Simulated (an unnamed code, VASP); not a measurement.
Timings for Rb3InBr6: PBEsol and r²SCAN

The system is a crystal of composition Rb3InBr6. A relaxation of cell and atoms at the r²SCAN+rVV10 level (10 atoms, 4×4×4 k mesh) needed 5.5 min in the unnamed code, on 4 threads of an Arm Neoverse V1.

Starting cell: 10 atoms, space group C2, edges of 7.970, 7.970 and 8.220 Å, angles of 99.9°, 99.9° and 117.4°, 43.72 Å³ per atom. Relaxation of cell and atoms, computed with the unnamed code. Further output: fields on a grid. Settings: plane waves to 500 eV with PAW; a 4×4×4 k mesh; no spin polarisation. r²SCAN+rVV10 took 5.5 min on 4 threads of an Arm Neoverse V1. Result: relaxed volume 41.56 Å³/atom, gap 3.34 eV.

The cell is the same as at the start above. Single point with forces, stress and fields on a grid, run with VASP 6.6.1. Settings: plane waves to 500 eV with PAW (Br, In_d, Rb_sv); a 4×4×4 k mesh; no spin polarisation; PBEsol with 1 MPI rank on an Intel Xeon Platinum 8375C (Ice Lake). Result: gap 2.88 eV, pressure 0.0 GPa, largest force 0.010 eV/Å.

The r²SCAN+rVV10 run was launched with:
    dft run input.yaml --threads 4 --pin off --max-ram 4608MiB --backend cpu --events-out ev --progress --plain --runs-dir out

Times are wall-clock times, each measured once on a host shared with other jobs, which makes it rough. The unnamed code was a development build of December 2026, and later builds may differ in speed. Gaps are read on the k mesh, which can miss the band edges. Results belong to these settings; their convergence is not shown here.
